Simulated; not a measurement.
# C4H9ClSi at 3 levels of theory: results, times and hardware

C4H9ClSi (SMILES [SiH3]C1(Cl)CCC1) has 15 atoms, and is taken here as neutral and with spin multiplicity 1. A run at the CCSD(T)/def2-SVP level (137 basis functions) needed 11 s, on 2 threads of an Intel Xeon 6975P-C (Granite Rapids). Every run below took under a minute.

Neighbour distances include: C–Cl 1.82 Å, Si–C 1.91 Å, C–C 1.55 Å, Si–H 1.50 to 1.51 Å. Single points, computed with an electronic-structure code. Each run used 2 threads of an Intel Xeon 6975P-C (Granite Rapids).

| Method | Basis | Energy (hartree) | Correlation energy (hartree) | Wall time | Notes |
| --- | --- | --- | --- | --- | --- |
| MP2 | def2-TZVPP (334 functions) | −906.18623 | −1.00027 | 9.0 s | 14 frozen orbitals |
| CCSD(T) | def2-SVP (137 functions) | −905.65808 | −0.90057 | 11 s | 14 frozen orbitals |

No cost ratio is given, since the runs differ in settings.

Another geometry was used too. Neighbour distances include: C–Cl 1.80 Å, Si–C 1.91 Å, C–C 1.53 Å, Si–H 1.46 to 1.47 Å. Single point, run with an electronic-structure code. Settings: def2-SVP (137 functions); no search from other starts. r²SCAN-D4 took 1.6 s on 2 threads of an Intel Xeon 6975P-C (Granite Rapids). Result: energy −906.99709 hartree, HOMO–LUMO gap 6.52 eV.

The CCSD(T)/def2-SVP run was launched with `dft run input.yaml --threads 2 --pin off --max-ram 5220MiB --events-out events.jsonl --progress --plain --runs-dir runs`.

Each time is the wall time of a single run on a shared host, where other jobs can slow it. The times of the program are those of a development build of December 2026. Unless noted, its times include a search for a lower state from other starts. The results hold for the settings shown, and need not be converged.
